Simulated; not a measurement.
Timings for Na6Cu: LDA, CCSD(T) and more

Na6Cu has 7 atoms, and is taken here with a charge of −1 and with spin multiplicity 1. A run at the CCSD(T)/def2-SVPD level (142 basis functions) took 55 s, on 4 threads of an AMD EPYC 7B13 (Zen 3), building on an earlier run. Every run below took under a minute.

Neighbour distances: Na–Cu 2.78 to 2.79 Å, Na–Na 3.36 to 4.03 Å. Single points, run with an electronic-structure code. Settings: no search from other starts; started from an earlier run. Each run used 4 threads of an AMD EPYC 7B13 (Zen 3).

Method     Basis                       Energy (hartree)  Correlation energy (hartree)  HOMO–LUMO gap (eV)  Wall time  Notes
LDA        def2-TZVPD (258 functions)  −2606.57667       –                             1.09                2.9 s
BLYP-D4    def2-TZVPD (258 functions)  −2614.49761       –                             1.07                5.5 s
r²SCAN-D4  def2-TZVPD (258 functions)  −2614.17638       –                             1.15                10 s
B3LYP-D4   def2-TZVPD (258 functions)  −2614.52240       –                             1.64                9.5 s
PBE0-D4    def2-TZVPD (258 functions)  −2613.53477       –                             1.78                10 s
MP2        def2-TZVPD (258 functions)  −2611.63384       −1.55072                      –                   9.0 s      15 frozen orbitals
CCSD(T)    def2-SVPD (142 functions)   −2609.95749       −0.45379                      –                   55 s       15 frozen orbitals

No ratio to LDA/def2-TZVPD is drawn for the higher levels, because of different settings or a start from an earlier run. The highest filled level lies above zero in at least one run, where the extra charge is then held only by the finite basis.

The CCSD(T)/def2-SVPD run was launched with:
    dft run in.yaml --threads 4 --pin off --events-out ev --progress --plain --max-ram 4787MiB

Times are wall-clock times, each measured once on a shared host, where other jobs can slow it. The program was a development build of December 2026, and later builds may differ in speed. Results belong to these settings; their convergence is not shown here.
